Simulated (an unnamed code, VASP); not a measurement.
# InSe: results and run times by method

The system is a crystal of composition InSe. A run at the G₀W₀@HSE06 level (8 atoms, 6×6×2 k mesh) needed 2.3 min in the unnamed code, on one NVIDIA H100 GPU and 2 threads of an AMD EPYC 7R13 (Zen 3).

Cell: 8 atoms, space group P-6m2, edges of 4.047, 4.047 and 18.052 Å, angles of 90°, 90° and 120°, 32.01 Å³ per atom. Single points, run with the unnamed code. Settings: a 6×6×2 k mesh; no spin polarisation.

| Method | Basis | Gap (eV) | Pressure (GPa) | Largest force (eV/Å) | Wall time | Hardware | Notes |
| --- | --- | --- | --- | --- | --- | --- | --- |
| PBE | PAW, 420 eV | 0.73 | 1.4 | 0.238 | 33 s | 4 threads, Arm Neoverse V2 | also forces, stress and bands on a path |
| r²SCAN | PAW, 500 eV | 1.14 | −0.1 | 0.029 | 79 s | 4 threads, AMD EPYC 7R43 (Zen 3) | also forces, stress, bands on a path and band characters |
| HSE06 | PAW, 420 eV | 1.47 | −0.2 | 0.082 | 2.3 min | 1 × NVIDIA H100 + 2 threads, AMD EPYC 7R13 (Zen 3) | also forces, stress and bands on a path |
| PBE0 | PAW, 420 eV | 2.08 | −0.3 | 0.085 | 3.0 min | 1 × NVIDIA H100 + 2 threads, AMD EPYC 7R13 (Zen 3) | also forces, stress and bands on a path |
| G₀W₀@HSE06 | PAW, 420 eV | 1.92 | – | – | 2.3 min | 1 × NVIDIA H100 + 2 threads, AMD EPYC 7R13 (Zen 3) | 581 empty bands; screening to 100 eV; contour deformation |
| G₀W₀@PBEsol | PAW, 420 eV | 1.52 | – | – | 3.7 min | 1 × NVIDIA H100 + 2 threads, AMD EPYC 7R13 (Zen 3) | 1288 empty bands; screening to 170 eV; contour deformation |

No ratio to PBE is drawn for the higher levels, since the runs differ in hardware and settings. The gap is 0.74 eV wider with HSE06 than with PBE. The 1.92 eV of G₀W₀@HSE06 is a quasiparticle gap; its starting point has 1.47 eV.

The cell is the same as above. Single points with forces and stress, run with VASP 6.6.1. Settings: plane waves to 520 eV with PAW (In_d, Se); no spin polarisation.

| Method | k mesh | Gap (eV) | Pressure (GPa) | Largest force (eV/Å) | Notes |
| --- | --- | --- | --- | --- | --- |
| PBE | 8×8×2 | 0.72 | 1.5 | 0.254 |  |
| r²SCAN | 8×8×2 | 1.13 | −0.1 | 0.044 |  |
| PBE0 | 4×4×1 | 2.12 | −0.3 | 0.087 | PRECFOCK = Fast; also bands on a path |

From PBE to r²SCAN the gap goes from 0.72 to 1.13 eV.

The starting cell is the same as above. Relaxations of cell and atoms, computed with the unnamed code. Settings: an 8×8×2 k mesh; no spin polarisation. Each one ran with 4 threads of an Arm Neoverse V2.

| Method | Basis | Relaxed volume (Å³/atom) | Gap (eV) | Wall time |
| --- | --- | --- | --- | --- |
| PBE | PAW, 420 eV | 33.76 | 0.78 | 67 s |
| r²SCAN | PAW, 500 eV | 30.78 | 0.93 | 1.9 min |

No ratio is drawn from the two times, since the runs differ in settings.

The r²SCAN (unnamed code, relaxation) run was launched with `dft run input.yaml --threads 4 --pin off --max-ram 11264MiB --backend cpu --events-out ev --progress --plain --runs-dir out`.

Each time is the wall time of a single run on a shared host, where other jobs can slow it. Other jobs may have used the GPU too. The unnamed code was a development build of December 2026, and later builds may differ in speed. Gaps are read on the k mesh, which can miss the band edges. The results hold for the settings shown, and need not be converged.
